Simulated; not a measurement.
# Timings for C2H6ClFSi: PBE, CCSD(T) and more

C2H6ClFSi (SMILES C[SiH](F)CCl) has 11 atoms, and is taken here as neutral and with spin multiplicity 1. A run at the CCSD(T)/def2-TZVPP level (261 basis functions) needed 2.6 min, on 4 threads of an Arm Neoverse V2. Every run below took under five minutes.

Neighbour distances include: Si–F 1.61 Å, C–Cl 1.79 Å, Si–C 1.85 to 1.88 Å, Si–H 1.48 Å. Single points, computed with an electronic-structure code. Each run used 4 threads of an Arm Neoverse V2.

| Method | Basis | Energy (hartree) | Correlation energy (hartree) | HOMO–LUMO gap (eV) | Dipole (D) | Wall time | Notes |
| --- | --- | --- | --- | --- | --- | --- | --- |
| PBE-D4 | def2-TZVPP (261 functions) | −929.00227 | – | 5.94 | 0.80 | 2.5 s | also forces |
| r²SCAN-D4 | def2-TZVPP (261 functions) | −929.39959 | – | 6.57 | 0.83 | 4.6 s | also forces |
| B3LYP-D4 | def2-TZVPP (261 functions) | −929.60013 | – | 7.86 | 0.77 | 4.7 s | also forces |
| PBE0-D4 | def2-TZVPP (261 functions) | −929.08353 | – | 8.35 | – | 2.9 s |  |
| ωB97X-V | def2-TZVPP (261 functions) | −929.37631 | – | 12.95 | – | 7.0 s |  |
| B2PLYP | def2-TZVPP (261 functions) | −929.16560 | – | – | – | 5.0 s | 13 frozen orbitals |
| MP2 | def2-QZVPP (491 functions) | −928.30660 | −0.98753 | – | – | 20 s | 13 frozen orbitals |
| CCSD(T) | def2-TZVPP (261 functions) | −928.28625 | −0.99774 | – | – | 2.6 min | 13 frozen orbitals |

At the same numerical settings on the same kind of machine, r²SCAN-D4/def2-TZVPP took about 1.8 times as long as PBE-D4/def2-TZVPP, and B3LYP-D4/def2-TZVPP about 1.9 times. No ratio to PBE-D4/def2-TZVPP is drawn for the other higher levels, since the runs differ in settings.

The CCSD(T)/def2-TZVPP run was launched with `dft run in.yaml --threads 4 --pin off --events-out ev --progress --plain --max-ram 10444MiB`.

Times are wall-clock times, each measured once on a host shared with other jobs, which makes it rough. The times of the program are those of a development build of December 2026. Unless noted, its times include a search for a lower state from other starts. The results hold for the settings shown, and need not be converged.
